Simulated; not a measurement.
# How long does PBE0 take for AlSiNH4ClF?

AlSiNH4ClF (SMILES [F][Al]([Cl])[NH][SiH3]) has 9 atoms, and is taken here as neutral and with spin multiplicity 3, which need not be its ground state. A run at the PBE0/def2-TZVPD level (245 basis functions) needed 18 s, on 2 threads of an Intel Xeon Platinum 8259CL (Cascade Lake). Every run below took under a minute.

Neighbour distances include: Al–Cl 2.08 Å, Al–F 1.66 Å, Si–N 1.75 Å, Al–N 1.77 Å. Single point, computed with an electronic-structure code. Settings: def2-TZVPD (245 functions); unrestricted. PBE0 took 18 s on 2 threads of an Intel Xeon Platinum 8259CL (Cascade Lake). Result: energy −1148.68942 hartree.

Another geometry was used too. Neighbour distances include: Al–Cl 2.02 Å, Al–F 1.65 Å, Si–N 1.75 Å, Al–N 1.79 Å. Single point, computed with an electronic-structure code. Settings: def2-SVP (102 functions); unrestricted; no search from other starts. r²SCAN-D4 took 3.9 s on 2 threads of an Intel Xeon Platinum 8259CL (Cascade Lake). Result: energy −1148.53971 hartree.

The PBE0/def2-TZVPD run was launched with `dft run input.yaml --threads 2 --pin off --max-ram 4350MiB --events-out events.jsonl --progress --plain --runs-dir runs`.

Times are wall-clock times, each measured once on a shared host, where other jobs can slow it. The program was a development build of December 2026, and later builds may differ in speed. Unless noted, its times include a search for a lower state from other starts. The results hold for the settings shown, and need not be converged.
